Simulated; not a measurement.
# The cost of calculations on C3H8BN

C3H8BN (SMILES CC=CBN) has 13 atoms, and is taken here as neutral and with spin multiplicity 1. A run at the CCSD(T)/def2-TZVPP level (267 basis functions) needed 2.5 min, on 4 threads of an Intel Xeon Platinum 8488C (Sapphire Rapids). Every run below took under five minutes.

Neighbour distances include: C–C 1.34 to 1.49 Å, B–N 1.39 Å, B–C 1.55 Å, N–H 1.00 to 1.01 Å. Single points, computed with an electronic-structure code. Each run used 4 threads of an Intel Xeon Platinum 8488C (Sapphire Rapids).

| Method | Basis | Energy (hartree) | Correlation energy (hartree) | HOMO–LUMO gap (eV) | Dipole (D) | Wall time | Notes |
| --- | --- | --- | --- | --- | --- | --- | --- |
| BLYP-D4 | def2-TZVPP (267 functions) | −198.76382 | – | 4.50 | – | 2.5 s |  |
| revPBE-D4 | def2-TZVPP (267 functions) | −198.80684 | – | 4.53 | – | 2.7 s |  |
| B97M-V | def2-TZVPP (267 functions) | −198.84780 | – | 4.98 | – | 11 s |  |
| r²SCAN-D4 | def2-TZVPP (267 functions) | −198.71821 | – | 4.91 | 0.98 | 6.0 s | also forces |
| HSE06-D4 | def2-TZVPP (267 functions) | −198.58581 | – | 5.78 | – | 4.3 s |  |
| PBE0-D4 | def2-TZVPP (267 functions) | −198.59848 | – | 6.56 | – | 3.0 s |  |
| ωB97X-V | def2-TZVPP (267 functions) | −198.78169 | – | 11.01 | – | 9.0 s |  |
| PBE-QIDH | def2-TZVPP (267 functions) | −198.56147 | – | – | – | 8.5 s | 5 frozen orbitals |
| MP2 | def2-QZVPP (525 functions) | −198.38105 | −0.86668 | – | – | 31 s | 5 frozen orbitals |
| RPA@PBE | def2-TZVPP (267 functions) | −198.81920 | −1.36182 | – | – | 4.7 s | 5 frozen orbitals |
| CCSD(T) | def2-TZVPP (267 functions) | −198.40046 | −0.89549 | – | – | 2.5 min | 5 frozen orbitals |

With matching settings and hardware, PBE-QIDH/def2-TZVPP took about 3.5 times as long as BLYP-D4/def2-TZVPP, RPA@PBE/def2-TZVPP about 1.9 times and CCSD(T)/def2-TZVPP about 61 times. No ratio to BLYP-D4/def2-TZVPP is drawn for r²SCAN-D4/def2-TZVPP or MP2/def2-QZVPP, since the runs differ in settings.

Each time is the wall time of a single run on a shared host, where other jobs can slow it. The program was a development build of December 2026, and later builds may differ in speed. Unless noted, its times include a search for a lower state from other starts. Results belong to these settings; their convergence is not shown here.
